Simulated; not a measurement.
# What PBE and HSE06 cost for Lu2Y4O9

The system is a crystal of composition Lu2Y4O9. A run at the HSE06 level (15 atoms, 4×4×2 k mesh) needed 2.6 min, on one NVIDIA H100 GPU and 2 threads of an AMD EPYC 7R13 (Zen 3). Every run below took under five minutes.

Cell: 15 atoms, space group Cm, edges of 7.172, 7.172 and 8.544 Å, angles of 100.1°, 100.1° and 27.8°, 13.46 Å³ per atom. Single points with forces, stress and bands on a path, computed with an electronic-structure code. Settings: no spin polarisation. Hardware for each run: one NVIDIA H100 GPU and 2 threads of an AMD EPYC 7R13 (Zen 3).
- PBE (plane waves to 420 eV with PAW; 8×8×4 mesh): 53 s; gap 3.93 eV, pressure 3.0 GPa, largest force 0.117 eV/Å
- r²SCAN (plane waves to 500 eV with PAW; 8×8×4 mesh; also fields on a grid): 20 s; gap 4.42 eV, pressure 0.0 GPa, largest force 0.005 eV/Å
- HSE06 (plane waves to 420 eV with PAW; 4×4×2 mesh): 2.6 min; gap 5.55 eV, pressure −0.3 GPa, largest force 0.151 eV/Å
- PBE0 (plane waves to 420 eV with PAW; 4×4×2 mesh): 2.0 min; gap 6.30 eV, pressure −0.2 GPa, largest force 0.153 eV/Å

No ratio to PBE is drawn for r²SCAN, HSE06 or PBE0, since the runs differ in settings.

Starting cell: 15 atoms, space group Cm, edges of 7.232, 7.232 and 8.596 Å, angles of 100.3°, 100.3° and 27.8°, 13.72 Å³ per atom. Relaxation of cell and atoms, computed with an electronic-structure code. Settings: plane waves to 500 eV with PAW; an 8×8×4 k mesh; no spin polarisation. r²SCAN took 3.0 min on one NVIDIA H100 GPU and 2 threads of an AMD EPYC 7R13 (Zen 3). Result: relaxed volume 13.46 Å³/atom, gap 4.42 eV.

Times are wall-clock times, each measured once on a host shared with other jobs, which makes it rough. Other jobs may have used the GPU too. The program was a development build of December 2026, and later builds may differ in speed. Gaps are read on the k mesh, which can miss the band edges. The results hold for the settings shown, and need not be converged.
